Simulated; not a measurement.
# The cost of calculations on C2H8N2Si

C2H8N2Si (SMILES N=CCN[SiH3]) has 13 atoms, and is taken here as neutral and with spin multiplicity 1. A run at the r²SCAN-D4/def2-SVP level (114 basis functions) finished in 2.4 s, on 2 threads of an Intel Xeon at 2.7 GHz.

Neighbour distances include: Si–N 1.72 Å, C–N 1.25 to 1.44 Å, C–C 1.51 Å, Si–H 1.46 to 1.47 Å. Single points, run with an electronic-structure code. Hardware for each run: 2 threads of an Intel Xeon at 2.7 GHz.

| Method | Basis | Energy (hartree) | Wall time | Notes |
| --- | --- | --- | --- | --- |
| r²SCAN-D4 | def2-SVP (114 functions) | −479.63035 | 2.4 s | no search from other starts |
| HF | STO-3G (37 functions) | −472.51250 | 0.37 s |  |

No cost ratio is given, since the runs differ in settings.

The r²SCAN-D4/def2-SVP run was launched with `dft run input.yaml --threads 2 --pin off --max-ram 4350MiB --events-out events.jsonl --progress --plain --runs-dir runs`.

Each time is the wall time of a single run on a host shared with other jobs, which makes it rough. The program was a development build of December 2026, and later builds may differ in speed. Unless noted, its times include a search for a lower state from other starts. The results hold for the settings shown, and need not be converged.
